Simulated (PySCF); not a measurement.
# C3H8Cl2O2Si at 3 levels of theory: results, times and hardware

C3H8Cl2O2Si (SMILES CO[SiH2]OCC(Cl)Cl) has 16 atoms, and is taken here as neutral and with spin multiplicity 1. An NMR calculation at the PBE0/pcSseg-1 level (197 basis functions) finished in 45 s in PySCF, on 1 thread of an Arm Neoverse N1. Every run below took under five minutes.

Neighbour distances include: C–Cl 1.77 Å, Si–O 1.62 to 1.63 Å, C–O 1.39 to 1.40 Å, C–C 1.53 Å. NMR calculations, run with PySCF 2.14.0 (with in-house routines). Settings: density fitting. Each run used 1 thread of an Arm Neoverse N1.

| Method | Basis | Mean C shielding (ppm) | Mean H shielding (ppm) | HOMO–LUMO gap (eV) | Wall time | Notes |
| --- | --- | --- | --- | --- | --- | --- |
| B3LYP | 6-31G* (140 functions) | 126.4 | 27.96 | 7.74 | 33 s | also field gradients |
| PBE0 | pcSseg-1 (197 functions) | 116.7 | 27.22 | 8.30 | 45 s |  |
| ωB97X | pcSseg-1 (197 functions) | 121.3 | 27.42 | 12.97 | 78 s |  |

No ratio to B3LYP/6-31G* is drawn for PBE0/pcSseg-1 or ωB97X/pcSseg-1, since the runs differ in settings.

Times are wall-clock times, each measured once on a shared host, where other jobs can slow it. The results hold for the settings shown, and need not be converged.
